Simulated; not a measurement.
# The cost of calculations on C2H8BCl

C2H8BCl has 12 atoms, and is taken here as neutral and with spin multiplicity 1. A run at the CCSD(T)/def2-TZVPP level (247 basis functions) finished in 1.8 min, on 4 threads of an Arm Neoverse V1. Every run below took under five minutes.

Neighbour distances include: B–Cl 2.22 Å, B–C 1.57 Å, Cl–H 1.50 Å, C–H 1.09 to 1.10 Å. The geometry comes from a search for a transition state. Single points, computed with an electronic-structure code. Each one ran with 4 threads of an Arm Neoverse V1.

| Method | Basis | Energy (hartree) | Correlation energy (hartree) | HOMO–LUMO gap (eV) | Wall time | Notes |
| --- | --- | --- | --- | --- | --- | --- |
| LDA | def2-TZVPP (247 functions) | −563.55318 | – | – | 1.1 s |  |
| PBE-D4 | def2-TZVPP (247 functions) | −565.76931 | – | – | 1.8 s |  |
| B97M-V | def2-TZVPP (247 functions) | −566.00805 | – | – | 8.0 s |  |
| r²SCAN-D4 | def2-TZVPP (247 functions) | −566.01615 | – | – | 3.5 s |  |
| HF | STO-3G (32 functions) | −558.34413 | – | – | 0.10 s |  |
| B3LYP-D4 | def2-TZVPP (247 functions) | −566.15377 | – | – | 2.3 s |  |
| PBE0-D4 | def2-TZVPP (247 functions) | −565.82870 | – | 8.50 | 2.6 s |  |
| ωB97M-V | def2-TZVPP (247 functions) | −566.00951 | – | – | 8.5 s |  |
| PBE-QIDH | def2-TZVPP (247 functions) | −565.72287 | – | – | 6.0 s | 8 frozen orbitals |
| MP2 | def2-QZVPP (481 functions) | −565.35307 | −0.74856 | – | 29 s | 8 frozen orbitals |
| RPA@PBE | def2-TZVPP (247 functions) | −565.74358 | −1.19936 | – | 5.5 s | 8 frozen orbitals |
| CCSD(T) | def2-TZVPP (247 functions) | −565.36950 | −0.78296 | – | 1.8 min | 8 frozen orbitals |

At the same numerical settings on the same kind of machine, PBE-QIDH/def2-TZVPP took about 3.3 times as long as PBE-D4/def2-TZVPP, RPA@PBE/def2-TZVPP about 3.1 times and CCSD(T)/def2-TZVPP about 61 times. No ratio to PBE-D4/def2-TZVPP is drawn for MP2/def2-QZVPP, since the runs differ in settings.

The CCSD(T)/def2-TZVPP run was launched with `dft run in.yaml --threads 4 --pin off --events-out ev --progress --plain --max-ram 9574MiB`.

Times are wall-clock times, each measured once on a host shared with other jobs, which makes it rough. The times of the program are those of a development build of December 2026. Unless noted, its times include a search for a lower state from other starts. The results hold for the settings shown, and need not be converged.
